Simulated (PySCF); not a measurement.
# What KT2 and B3LYP cost for C6H13FNSi

C6H13FNSi (SMILES C=CC(C)[N+]([SiH3])=CCF) has 22 atoms, and is taken here with a charge of +1 and with spin multiplicity 1. A run at the B3LYP/def2-SVP level (195 basis functions) finished in 20 s in PySCF, on 1 thread of an Arm Neoverse V1. Every run below took under a minute.

Neighbour distances include: Si–N 1.86 Å, C–F 1.36 Å, C–N 1.27 to 1.47 Å, C–C 1.32 to 1.53 Å. Single point, run with PySCF 2.14.0 (with in-house routines). Settings: def2-SVP (195 functions); density fitting. B3LYP took 20 s on 1 thread of an Arm Neoverse V1. Result: energy −679.90121 hartree, HOMO–LUMO gap 4.85 eV.

The geometry is the same as above. NMR calculation, computed with PySCF 2.14.0 (with in-house routines). Settings: 6-31G* (156 functions); density fitting. KT2 took 50 s on 1 thread of an Arm Neoverse V1. Result: mean C shielding 102.4 ppm, mean H shielding 27.26 ppm, HOMO–LUMO gap 3.23 eV.

Each time is the wall time of a single run on a shared host, where other jobs can slow it. The results hold for the settings shown, and need not be converged.
